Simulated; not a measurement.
# Timings for Sn3H2: PBE, PBE0 and more

Sn3H2 has 5 atoms, and is taken here with a charge of −1 and with spin multiplicity 2. A run at the PBE0-D4/def2-TZVPD level (186 basis functions) took 22 s, on 4 threads of an Arm Neoverse N1. Every run below took under a minute.

Neighbour distances: Sn–Sn 2.85 to 3.00 Å, Sn–H 1.88 to 2.11 Å. Single points, run with an electronic-structure code. Settings: def2-TZVPD (186 functions); unrestricted; no search from other starts; core potential. Hardware for each run: 4 threads of an Arm Neoverse N1.
- PBE-D4 (started from an earlier run): 18 s; energy −644.18789 hartree
- r²SCAN-D4 (started from an earlier run): 17 s; energy −644.42537 hartree
- PBE0-D4: 22 s; energy −644.20274 hartree

No ratio to PBE-D4 is drawn for r²SCAN-D4 or PBE0-D4, because of different settings or a start from an earlier run. The highest filled level lies above zero in at least one run, where the extra charge is then held only by the finite basis. ⟨S²⟩ of the unrestricted determinant reaches 0.91, against 0.75 for a pure spin state.

The PBE0-D4 run was launched with `dft run in.yaml --threads 4 --pin off --events-out ev --progress --plain --max-ram 8704MiB`.

Each time is the wall time of a single run on a host shared with other jobs, which makes it rough. The program was a development build of December 2026, and later builds may differ in speed. The results hold for the settings shown, and need not be converged.
